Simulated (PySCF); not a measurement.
# What HF and CCSD(T) cost for CH2P

CH2P (SMILES [CH-]=P) has 4 atoms, and is taken here with a charge of −1 and with spin multiplicity 1. A run at the CCSD(T)/ma-def2-TZVP level (88 basis functions) finished in 9.5 s in PySCF, on 1 thread of an Arm Neoverse V2. Every run below took under ten seconds.

Neighbour distances: C–P 1.68 Å, P–H 1.50 Å, C–H 1.11 Å. Single points, computed with PySCF 2.14.0 (with in-house routines). Settings: ma-def2-TZVP (88 functions). Each one ran with 1 thread of an Arm Neoverse V2.

| Method | Energy (hartree) | Correlation energy (hartree) | HOMO–LUMO gap (eV) | Wall time | Notes |
| --- | --- | --- | --- | --- | --- |
| HF | −379.69787 | – | 7.78 | 0.24 s | density fitting |
| PBE0-D3(BJ) | −380.43202 | – | 3.83 | 0.69 s | density fitting |
| MP2 | −380.01022 | −0.31231 | – | 0.82 s | 6 frozen orbitals |
| CCSD(T) | −380.05685 | −0.35895 | – | 9.5 s | 6 frozen orbitals |

No ratio to HF is drawn for PBE0-D3(BJ), MP2 or CCSD(T), because of different settings or a very short run. MP2 gives 87 % of the correlation energy of CCSD(T).

Each time is the wall time of a single run on a host shared with other jobs, which makes it rough. The results hold for the settings shown, and need not be converged.
